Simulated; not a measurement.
C5H7B at 2 levels of theory: results, times and hardware

C5H7B (SMILES BCC=CC#C) has 13 atoms, and is taken here as neutral and with spin multiplicity 1. A run at the r²SCAN-D4/def2-SVP level (119 basis functions) needed 2.3 s, on 2 threads of an Intel Xeon at 2.7 GHz. Every run below took under ten seconds.

Neighbour distances: C–C 1.20 to 1.49 Å, B–C 1.57 Å, C–H 1.05 to 1.09 Å, B–H 1.17 Å. Single points, computed with an electronic-structure code. Each run used 2 threads of an Intel Xeon at 2.7 GHz.

Method     Basis                     Energy (hartree)  Wall time  Notes
r²SCAN-D4  def2-SVP (119 functions)  −219.17188        2.3 s      no search from other starts
HF         STO-3G (37 functions)     −215.32002        0.38 s

No cost ratio is given, since the runs differ in settings.

The r²SCAN-D4/def2-SVP run was launched with:
    dft run input.yaml --threads 2 --pin off --max-ram 4350MiB --events-out events.jsonl --progress --plain --runs-dir runs

Each time is the wall time of a single run on a shared host, where other jobs can slow it. The times of the program are those of a development build of December 2026. Unless noted, its times include a search for a lower state from other starts. The results hold for the settings shown, and need not be converged.
